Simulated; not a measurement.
# How long does CCSD(T) take for C4H4Be?

C4H4Be (SMILES [Be]1[CH]=CC=[CH]1) has 9 atoms, and is taken here as neutral and with spin multiplicity 1. A run at the CCSD(T)/def2-SVP level (85 basis functions) needed 7.8 s, on 1 thread of an Arm Neoverse V1.

Neighbour distances: C–C 1.35 to 1.52 Å, Be–C 1.67 Å, C–H 1.09 to 1.10 Å. Single points, computed with an electronic-structure code. Each one ran with 1 thread of an Arm Neoverse V1.
- PBE0 (def2-TZVPD, 206 functions; also forces): 9.6 s; energy −169.33006 hartree, HOMO–LUMO gap 4.76 eV, dipole 0.64 D
- MP2 (def2-TZVPP, 199 functions; 4 frozen orbitals): 6.6 s; energy −169.10732 hartree, correlation energy −0.69608 hartree
- CCSD(T) (def2-SVP, 85 functions; 4 frozen orbitals): 7.8 s; energy −168.82892 hartree, correlation energy −0.60888 hartree

No ratio to PBE0/def2-TZVPD is drawn for MP2/def2-TZVPP or CCSD(T)/def2-SVP, since the runs differ in settings.

Another geometry was used too. Neighbour distances: C–C 1.34 to 1.48 Å, Be–C 1.68 Å, C–H 1.08 to 1.09 Å. Single point, computed with an electronic-structure code. Settings: def2-SVP (85 functions); no search from other starts. r²SCAN-D4 took 2.5 s on 1 thread of an Arm Neoverse V1. Result: energy −169.25087 hartree.

The CCSD(T)/def2-SVP run was launched with `dft run input.yaml --threads 1 --pin off --max-ram 2610MiB --events-out events.jsonl --progress --plain --runs-dir runs`.

Each time is the wall time of a single run on a host shared with other jobs, which makes it rough. The program was a development build of December 2026, and later builds may differ in speed. Unless noted, its times include a search for a lower state from other starts. The results hold for the settings shown, and need not be converged.
